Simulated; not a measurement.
# C4H9BSi: results and run times by method

C4H9BSi (SMILES BC(C#C)[SiH2]C) has 15 atoms, and is taken here as neutral and with spin multiplicity 1. A run at the CCSD(T)/def2-SVP level (133 basis functions) finished in 21 s, on 2 threads of an Arm Neoverse V2. Every run below took under a minute.

Neighbour distances include: Si–C 1.87 to 1.94 Å, C–C 1.21 to 1.45 Å, B–C 1.54 Å, Si–H 1.49 Å. Single points, computed with an electronic-structure code. Each run used 2 threads of an Arm Neoverse V2.

| Method | Basis | Energy (hartree) | Correlation energy (hartree) | Wall time | Notes |
| --- | --- | --- | --- | --- | --- |
| MP2 | def2-TZVPP (323 functions) | −471.21537 | −0.87933 | 9.6 s | 10 frozen orbitals |
| CCSD(T) | def2-SVP (133 functions) | −470.85094 | −0.81733 | 21 s | 10 frozen orbitals |

No cost ratio is given, since the runs differ in settings.

Another geometry was used too. Neighbour distances include: Si–C 1.89 to 1.94 Å, C–C 1.20 to 1.44 Å, B–C 1.55 Å, Si–H 1.47 Å. Single point, computed with an electronic-structure code. Settings: def2-SVP (133 functions); no search from other starts. r²SCAN-D4 took 2.5 s on 2 threads of an Arm Neoverse V2. Result: energy −471.72672 hartree, HOMO–LUMO gap 4.20 eV.

The CCSD(T)/def2-SVP run was launched with `dft run input.yaml --threads 2 --pin off --max-ram 5220MiB --events-out events.jsonl --progress --plain --runs-dir runs`.

Times are wall-clock times, each measured once on a host shared with other jobs, which makes it rough. The times of the program are those of a development build of December 2026. Unless noted, its times include a search for a lower state from other starts. The results hold for the settings shown, and need not be converged.
